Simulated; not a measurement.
# GaN2H7S at 2 levels of theory: results, times and hardware

GaN2H7S has 11 atoms, and is taken here as neutral and with spin multiplicity 1. A geometry optimisation at the B3LYP/def2-SVP level (113 basis functions) needed 37 s, on 4 threads of an Arm Neoverse V1.

Neighbour distances at the start: Ga–N 1.82 to 1.83 Å, Ga–H 1.57 Å, S–H 1.35 to 1.38 Å, N–H 1.01 to 1.02 Å. No bond of normal length joins GaN2H5 and H2S, which come within 1.87 Å. Geometry optimisation, computed with an electronic-structure code. Settings: def2-SVP (113 functions). B3LYP took 37 s on 4 threads of an Arm Neoverse V1. Result: energy −2436.40632 hartree, dipole 1.87 D.

Neighbour distances at the start: Ga–N 1.84 Å, Ga–H 1.57 Å, S–H 1.37 to 1.39 Å, N–H 1.02 Å. No bond of normal length joins GaN2H5 and H2S, which come within 1.87 Å. Geometry optimisation, run with an electronic-structure code. Settings: def2-SVP (113 functions). PBE took 30 s on 2 threads of an Intel Xeon 6975P-C (Granite Rapids). Result: energy −2435.77051 hartree, dipole 3.98 D.

The B3LYP run was launched with `dft run input.yaml --threads 4 --pin off --max-ram 5120MiB --backend cpu --events-out ev --progress --plain --runs-dir out`.

Each time is the wall time of a single run on a host shared with other jobs, which makes it rough. The times of the program are those of a development build of December 2026. Unless noted, its times include a search for a lower state from other starts. The results hold for the settings shown, and need not be converged.
